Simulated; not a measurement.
How long does CCSD(T) take for CaO2?

CaO2 has 3 atoms, and is taken here with a charge of −1 and with spin multiplicity 4, which need not be its ground state. A run at the CCSD(T)/def2-TZVPPD level (116 basis functions) took 9.0 s, on 4 threads of an Arm Neoverse V1, building on an earlier run.

Neighbour distances: Ca–O 2.16 Å. Single points, computed with an electronic-structure code. Settings: unrestricted. Each one ran with 4 threads of an Arm Neoverse V1.

Method     Basis                        Energy (hartree)  Correlation energy (hartree)  Wall time  Notes
PBE-D4     def2-TZVPD (116 functions)   −827.66686        –                             2.4 s      no search from other starts; started from an earlier run
revPBE-D4  def2-TZVPD (116 functions)   −827.89961        –                             2.5 s      no search from other starts; started from an earlier run
B97M-V     def2-TZVPD (116 functions)   −827.82126        –                             14 s       no search from other starts; started from an earlier run
r²SCAN-D4  def2-TZVPD (116 functions)   −827.93776        –                             6.5 s      no search from other starts; started from an earlier run
HF         STO-3G (23 functions)        −817.37910        –                             0.25 s     no search from other starts
BHLYP-D4   def2-TZVPD (116 functions)   −827.99325        –                             3.4 s      no search from other starts; started from an earlier run
PBE0-D4    def2-TZVPD (116 functions)   −827.70770        –                             7.5 s      started from an earlier run
B2PLYP     def2-TZVPD (116 functions)   −827.79991        –                             3.9 s      7 frozen orbitals; no search from other starts; started from an earlier run
MP2        def2-TZVPD (116 functions)   −827.14016        −0.59233                      1.0 s      7 frozen orbitals; no search from other starts; started from an earlier run
RPA@PBE    def2-TZVPD (116 functions)   −827.48013        −0.98738                      2.4 s      7 frozen orbitals; no search from other starts; started from an earlier run
CCSD(T)    def2-TZVPPD (116 functions)  −827.19434        −0.64651                      9.0 s      7 frozen orbitals; no search from other starts; started from an earlier run

No ratio to PBE-D4/def2-TZVPD is drawn for the higher levels, because of different settings or a start from an earlier run. The highest filled level lies above zero in at least one run, where the extra charge is then held only by the finite basis.

The CCSD(T)/def2-TZVPPD run was launched with:
    dft run in.yaml --threads 4 --pin off --events-out ev --progress --plain --max-ram 3916MiB

Times are wall-clock times, each measured once on a host shared with other jobs, which makes it rough. The program was a development build of December 2026, and later builds may differ in speed. Unless noted, its times include a search for a lower state from other starts. Results belong to these settings; their convergence is not shown here.
